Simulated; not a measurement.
C3H11NSi at 4 levels of theory: results, times and hardware

C3H11NSi (SMILES C[SiH](C)CN) has 16 atoms, and is taken here as neutral and with spin multiplicity 1. A run at the CCSD(T)/def2-SVP level (129 basis functions) finished in 41 s, on 2 threads of an AMD EPYC (Zen 3).

Neighbour distances include: Si–C 1.88 to 1.90 Å, C–N 1.47 Å, Si–H 1.50 Å, N–H 1.02 Å. Single points, run with an electronic-structure code. Each run used 2 threads of an AMD EPYC (Zen 3).

Method   Basis                       Energy (hartree)  Correlation energy (hartree)  Wall time  Notes
MP2      def2-TZVPP (320 functions)  −464.36331        −0.87976                      23 s       9 frozen orbitals
CCSD(T)  def2-SVP (129 functions)    −463.98765        −0.80433                      41 s       9 frozen orbitals

No ratio is drawn from the two times, since the runs differ in settings.

Neighbour distances at the start include: Si–C 1.83 to 1.86 Å, C–N 1.43 Å, Si–H 1.50 Å, N–H 1.02 Å. Geometry optimisation, computed with an electronic-structure code. Settings: def2-SVP (129 functions). B3LYP-D4 took 22 s on 2 threads of an Intel Xeon at 2.8 GHz (Skylake/Cascade Lake). Result: energy −465.01874 hartree, dipole 1.14 D.

Another geometry was used too. Neighbour distances include: Si–C 1.90 to 1.92 Å, C–N 1.46 Å, Si–H 1.48 Å, N–H 1.01 Å. Single point, run with an electronic-structure code. Settings: def2-SVP (129 functions); no search from other starts. r²SCAN-D4 took 5.1 s on 2 threads of an AMD EPYC (Zen 3). Result: energy −464.83669 hartree, HOMO–LUMO gap 6.09 eV.

The CCSD(T)/def2-SVP run was launched with:
    dft run input.yaml --threads 2 --pin off --max-ram 5220MiB --events-out events.jsonl --progress --plain --runs-dir runs

Each time is the wall time of a single run on a shared host, where other jobs can slow it. The program was a development build of December 2026, and later builds may differ in speed. Unless noted, its times include a search for a lower state from other starts. Results belong to these settings; their convergence is not shown here.
